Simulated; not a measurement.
How long does CCSD(T) take for CClLiSi?

CClLiSi has 4 atoms, and is taken here as neutral and with spin multiplicity 1. A run at the CCSD(T)/def2-TZVPP level (134 basis functions) took 42 s, on 1 thread of an Intel Xeon at 2.5 GHz (Skylake/Cascade Lake). Every run below took under a minute.

Neighbour distances: Si–Cl 2.09 Å, Si–C 1.68 Å, Li–Si 2.99 Å, Li–C 1.90 Å. Single points, computed with an electronic-structure code. Each run used 1 thread of an Intel Xeon at 2.5 GHz (Skylake/Cascade Lake).

Method   Basis                       Energy (hartree)  Correlation energy (hartree)  HOMO–LUMO gap (eV)  Dipole (D)  Wall time  Notes
PBE0     def2-TZVPD (143 functions)  −794.91881        –                             3.35                6.07        9.9 s      also forces
CCSD(T)  def2-TZVPP (134 functions)  −794.23340        −0.56102                      –                   –           42 s       11 frozen orbitals

No ratio is drawn from the two times, since the runs differ in settings.

Another geometry was used too. Neighbour distances: Si–Cl 2.04 Å, Si–C 1.71 Å, Li–Si 2.91 Å, Li–C 1.89 Å. Single point, computed with an electronic-structure code. Settings: def2-SVP (59 functions); no search from other starts. r²SCAN-D4 took 4.3 s on 1 thread of an Intel Xeon at 2.5 GHz (Skylake/Cascade Lake). Result: energy −794.87020 hartree.

A busy host probably lengthened the run of r²SCAN-D4.

The CCSD(T)/def2-TZVPP run was launched with:
    dft run input.yaml --threads 1 --pin off --max-ram 2610MiB --events-out events.jsonl --progress --plain --runs-dir runs

Times are wall-clock times, each measured once on a host shared with other jobs, which makes it rough. The program was a development build of December 2026, and later builds may differ in speed. Unless noted, its times include a search for a lower state from other starts. The results hold for the settings shown, and need not be converged.
